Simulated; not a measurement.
# How long does B3LYP take for CF8O9Si6?

CF8O9Si6 has 24 atoms, and is taken here with a charge of +1 and with spin multiplicity 2. A run at the B3LYP-D4/def2-SVP level (360 basis functions) took 60 s, on 8 threads of an Arm Neoverse V1, building on an earlier run.

Neighbour distances: Si–F 1.59 Å, Si–O 1.64 to 1.65 Å, Si–C 1.90 Å, C–F 1.34 to 1.35 Å. Single points, computed with an electronic-structure code. Settings: def2-SVP (360 functions); unrestricted; no search from other starts. Each run used 8 threads of an Arm Neoverse V1.
- PBE-D4 (started from an earlier run): 33 s; energy −3247.61856 hartree
- B3LYP-D4 (started from an earlier run): 60 s; energy −3250.06905 hartree
- PBE0-D4: 71 s; energy −3247.72691 hartree

No ratio to PBE-D4 is drawn for B3LYP-D4 or PBE0-D4, because of different settings or a start from an earlier run.

The starting geometry is the same as above. Geometry optimisation, run with an electronic-structure code. Settings: def2-SVP (360 functions); unrestricted; no search from other starts. r²SCAN-D4 took 5.4 min on 8 threads of an Arm Neoverse V1. Result: energy −3249.17918 hartree.

The B3LYP-D4 run was launched with `dft run in.yaml --threads 8 --pin off --events-out ev --progress --plain --max-ram 19148MiB`.

Times are wall-clock times, each measured once on a host shared with other jobs, which makes it rough. The times of the program are those of a development build of December 2026. The results hold for the settings shown, and need not be converged.
